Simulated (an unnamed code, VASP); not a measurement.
In12Ga4As16 at 2 levels of theory: results, times and hardware

The system is an interface cell of composition In12Ga4As16. A run at the HSE06 level (32 atoms, 3×4×1 k mesh) needed 62 s in the unnamed code, on one NVIDIA GB300 GPU and 8 threads of an Arm Neoverse V2.

Cell: 32 atoms, edges of 6.570, 3.989 and 30.657 Å, angles of 90°. Single point with forces, populations and analysis of states, computed with the unnamed code. Settings: plane waves to 420 eV with PAW; a 3×4×1 k mesh; no spin polarisation. HSE06 took 62 s on one NVIDIA GB300 GPU and 8 threads of an Arm Neoverse V2. Result: gap 0.38 eV, largest force 0.075 eV/Å.

The cell is the same as above. Single point with forces, stress and fields on a grid, computed with VASP 6.6.1. Settings: plane waves to 400 eV with PAW (As, Ga_d, In_d); a 4×6×1 k mesh; no spin polarisation. PBEsol result: gap 0.10 eV, largest force 0.024 eV/Å.

The HSE06 run was launched with:
    dft run in.yaml --threads 8 --pin off --max-ram 118750MiB --runs-dir r --events-out ev --progress --plain --backend cuda --devices 0,

Times are wall-clock times, each measured once on a host shared with other jobs, which makes it rough. Other jobs may have used the GPU too. The unnamed code was a development build of December 2026, and later builds may differ in speed. Gaps lie between the cell's highest filled and lowest empty level on the k mesh. Results belong to these settings; their convergence is not shown here.
